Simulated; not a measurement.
# What PBE and HSE06 cost for Ti31AlO63

The system is a supercell of composition Ti31AlO63 with a charge of +1 per cell. A run at the HSE06 level (95 atoms, 1×1×1 k mesh) finished in 2.6 min, on 8 threads of an Intel Xeon Platinum 8375C (Ice Lake).

Cell: 95 atoms, edges of 11.017, 11.017 and 13.134 Å, angles of 53.4°, 53.4° and 73.2°, 10.76 Å³ per atom. Single points with forces, run with an electronic-structure code. Settings: no spin polarisation. Each one ran with 8 threads of an Intel Xeon Platinum 8375C (Ice Lake).
- PBE (plane waves to 420 eV with PAW (an earlier set); 1×1×1 shifted mesh): 15 s; gap 2.21 eV, largest force 0.117 eV/Å
- r²SCAN (plane waves to 500 eV with PAW (an earlier set); 1×1×1 mesh): 17 s; gap 2.46 eV, largest force 0.105 eV/Å
- HSE06 (plane waves to 420 eV with PAW (an earlier set); 1×1×1 mesh): 2.6 min; gap 3.64 eV, largest force 0.429 eV/Å

No ratio to PBE is drawn for r²SCAN or HSE06, since the runs differ in settings.

The HSE06 run was launched with `dft run input.yaml --threads 8 --pin off --max-ram 19783MiB --backend cpu --events-out ev --progress --plain --runs-dir out`.

Times are wall-clock times, each measured once on a shared host, where other jobs can slow it. The times of the program are those of a development build of December 2026. Gaps lie between the cell's highest filled and lowest empty level on the k mesh. The 1×1×1 mesh is coarse, and a denser one would cost more. Results belong to these settings; their convergence is not shown here.
